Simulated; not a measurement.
# BeGa48N48 at 2 levels of theory: results, times and hardware

The system is a supercell of composition BeGa48N48 with a charge of −1 per cell. A run at the HSE06 level (97 atoms, 1×1×1 shifted k mesh) finished in 72 s, on one NVIDIA GB200 GPU and 8 threads of an Arm Neoverse V2. Every run below took under five minutes.

Cell: 97 atoms, edges of 9.548, 11.025 and 10.371 Å, angles of 90°, 11.26 Å³ per atom. Single point with forces, populations and analysis of states, computed with an electronic-structure code. Settings: plane waves to 420 eV with PAW; a 1×1×1 shifted k mesh; spin-polarised; symmetry off. HSE06 took 72 s on one NVIDIA GB200 GPU and 8 threads of an Arm Neoverse V2. Result: gap 0.85 eV, largest force 0.093 eV/Å, net moment 1.00 μB.

At one k point in this cell, the results of HSE06 may be off.

Starting cell: 97 atoms, edges of 9.548, 11.025 and 10.371 Å, angles of 90°, 11.26 Å³ per atom. Its atoms' positions may differ from those above. Relaxation of the atoms, run with an electronic-structure code. Further output: populations. Settings: plane waves to 420 eV with PAW; a 1×1×1 shifted k mesh; spin-polarised; symmetry off. PBEsol took 8.4 s on one NVIDIA GB200 GPU and 8 threads of an Arm Neoverse V2. Result: gap 0.46 eV, net moment 1.00 μB.

The HSE06 run was launched with `dft run in.yaml --threads 8 --pin off --max-ram 118750MiB --runs-dir r --events-out ev --progress --plain --backend cuda --devices 0, --max-vram 170GiB`.

Times are wall-clock times, each measured once on a shared host, where other jobs can slow it. Other jobs may have used the GPU too. The program was a development build of December 2026, and later builds may differ in speed. With spin, its times can include a search for a lower state. Gaps lie between the cell's highest filled and lowest empty level on the k mesh. The results hold for the settings shown, and need not be converged.
